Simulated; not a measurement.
# HoC at 2 levels of theory: results, times and hardware

The system is a crystal of composition HoC. A run at the r²SCAN level (2 atoms, 12×12×12 k mesh) needed 2.7 min, on 2 threads of an Arm Neoverse V2. Every run below took under five minutes.

Cell: 2 atoms, space group F-43m, edges of 3.795 Å, angles of 60°, 19.33 Å³ per atom. Single points with forces, stress and populations, computed with an electronic-structure code. Settings: spin-polarised. Each one ran with 2 threads of an Arm Neoverse V2.
- PBE (plane waves to 420 eV with PAW; 6×6×6 mesh): 17 s; no gap, pressure 0.0 GPa, net moment 3.69 μB
- r²SCAN (plane waves to 500 eV with PAW; 12×12×12 mesh): 2.7 min; no gap, pressure 1.4 GPa, net moment 4.96 μB

No ratio is drawn from the two times, since the runs differ in settings.

The r²SCAN run was launched with `dft run input.yaml --threads 2 --pin off --max-ram 2662MiB --backend cpu --events-out ev --progress --plain --runs-dir out`.

Times are wall-clock times, each measured once on a host shared with other jobs, which makes it rough. The program was a development build of December 2026, and later builds may differ in speed. With spin, its times can include a search for a lower state. Some runs may not have reached the lowest state. The results hold for the settings shown, and need not be converged.
